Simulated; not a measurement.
The cost of calculations on MgH2O2

The system is a crystal of composition MgH2O2. A run at the r²SCAN level (15 atoms, 5×5×6 k mesh) took 14 s, on 1 thread of an Intel Xeon 6975P-C (Granite Rapids).

Starting cell: 15 atoms, space group P-3, edges of 5.350, 5.350 and 4.401 Å, angles of 90°, 90° and 120°, 7.27 Å³ per atom. Relaxation of the atoms, computed with an electronic-structure code. Further output: populations, fields on a grid and field gradients. Settings: plane waves to 420 eV with PAW; a 5×5×6 k mesh; no spin polarisation. PBE took 29 s on 1 thread of an Intel Xeon 6975P-C (Granite Rapids). Result: gap 5.06 eV.

Cell: 15 atoms, space group P-3, edges of 5.350, 5.350 and 4.401 Å, angles of 90°, 90° and 120°, 7.27 Å³ per atom. Single point with forces, stress, populations, fields on a grid and field gradients, computed with an electronic-structure code. Settings: plane waves to 500 eV with PAW; a 5×5×6 k mesh; no spin polarisation. r²SCAN took 14 s on 1 thread of an Intel Xeon 6975P-C (Granite Rapids). Result: gap 5.81 eV, pressure 3.7 GPa, largest force 0.460 eV/Å.

The r²SCAN run was launched with:
    dft run input.yaml --threads 1 --pin off --max-ram 2560MiB --backend cpu --events-out ev --progress --plain --runs-dir out

Times are wall-clock times, each measured once on a host shared with other jobs, which makes it rough. The program was a development build of December 2026, and later builds may differ in speed. Gaps are read on the k mesh, which can miss the band edges. The results hold for the settings shown, and need not be converged.
